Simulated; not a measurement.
Timings for C6H14GeO2: B3LYP and PBE-QIDH

C6H14GeO2 has 23 atoms, and is taken here with a charge of −1 and with spin multiplicity 2. A run at the PBE-QIDH/aug-pcseg-2 level (749 basis functions) took 37 s, on one NVIDIA H100 GPU and 4 threads of an AMD EPYC 7R13 (Zen 3). Every run below took under a minute.

Neighbour distances: Ge–O 1.77 to 1.80 Å, C–O 1.42 Å, C–C 1.51 to 1.52 Å, C–H 1.09 to 1.10 Å. Single points with forces, run with an electronic-structure code. Settings: unrestricted. Hardware for each run: one NVIDIA H100 GPU and 4 threads of an AMD EPYC 7R13 (Zen 3).

Method    Basis                         Energy (hartree)  Wall time  Notes
B3LYP     ANO-RCC-VTZP (479 functions)  −2486.80517       20 s
PBE-QIDH  aug-pcseg-2 (749 functions)   −2463.62444       37 s       17 frozen orbitals

No cost ratio is given, since the runs differ in settings.

The PBE-QIDH/aug-pcseg-2 run was launched with:
    dft run in.yaml --threads 4 --pin off --events-out ev --progress --plain --max-ram 46080MiB --backend cuda --devices 0, --max-vram 37GiB

Each time is the wall time of a single run on a shared host, where other jobs can slow it. Other jobs may have used the GPU too. The program was a development build of December 2026, and later builds may differ in speed. Unless noted, its times include a search for a lower state from other starts. Results belong to these settings; their convergence is not shown here.
